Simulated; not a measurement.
How long does CCSD(T) take for C2H5GaOSe?

C2H5GaOSe has 10 atoms, and is taken here as neutral and with spin multiplicity 1. A run at the CCSD(T)/def2-TZVPP level (259 basis functions) finished in 4.7 s, on one NVIDIA H100 GPU and 2 threads of an AMD EPYC 7R13 (Zen 3). Every run below took under five minutes.

Neighbour distances include: Ga–Se 2.42 Å, C–Se 1.89 Å, Ga–O 2.18 Å, C–O 1.40 Å. Single points, run with an electronic-structure code.

Method     Basis                       Energy (hartree)  Correlation energy (hartree)  HOMO–LUMO gap (eV)  Dipole (D)  Wall time  Hardware                                            Notes
PBE-D4     def2-TZVPP (259 functions)  −4480.08223       –                             3.53                2.62        5.0 s      2 threads, AMD EPYC 7R13 (Zen 3)                    also forces
r²SCAN-D4  def2-TZVPP (259 functions)  −4480.80825       –                             4.10                2.74        11 s       2 threads, AMD EPYC 7R13 (Zen 3)                    also forces
B3LYP-D4   def2-TZVPP (259 functions)  −4481.01413       –                             4.92                2.68        15 s       2 threads, AMD EPYC 7R13 (Zen 3)                    also forces
PBE0-D4    def2-TZVPP (259 functions)  −4480.20440       –                             5.38                –           8.5 s      2 threads, AMD EPYC 7R13 (Zen 3)
ωB97M-V    def2-TZVPP (259 functions)  −4480.61028       –                             9.08                2.79        26 s       2 threads, AMD EPYC 7R13 (Zen 3)                    also forces
B2PLYP     def2-TZVPP (259 functions)  −4480.04458       –                             –                   –           15 s       2 threads, AMD EPYC 7R13 (Zen 3)                    21 frozen orbitals
MP2        def2-QZVPP (499 functions)  −4478.40776       −1.65625                      –                   –           4.9 s      1 × NVIDIA H100 + 2 threads, AMD EPYC 7R13 (Zen 3)  21 frozen orbitals
CCSD(T)    def2-TZVPP (259 functions)  −4477.78885       −1.13166                      –                   –           4.7 s      1 × NVIDIA H100 + 2 threads, AMD EPYC 7R13 (Zen 3)  21 frozen orbitals

At the same numerical settings on the same kind of machine, r²SCAN-D4/def2-TZVPP took about 2.1 times as long as PBE-D4/def2-TZVPP, and ωB97M-V/def2-TZVPP about 5.1 times. No ratio to PBE-D4/def2-TZVPP is drawn for some of the others, since the runs differ in hardware or settings.

Neighbour distances at the start include: Ga–Se 2.38 Å, C–Se 1.91 Å, Ga–O 2.17 Å, C–O 1.40 Å. Geometry optimisation, computed with an electronic-structure code. Settings: def2-TZVP (219 functions). PBE0-D4 took 62 s on one NVIDIA H100 GPU and 2 threads of an AMD EPYC 7R13 (Zen 3). Result: energy −4480.20174 hartree, dipole 2.78 D.

The CCSD(T)/def2-TZVPP run was launched with:
    dft run in.yaml --threads 2 --pin off --events-out ev --progress --plain --max-ram 32768MiB --backend cuda --devices 0, --max-vram 18GiB

Each time is the wall time of a single run on a shared host, where other jobs can slow it. Other jobs may have used the GPU too. The times of the program are those of a development build of December 2026. Unless noted, its times include a search for a lower state from other starts. The results hold for the settings shown, and need not be converged.
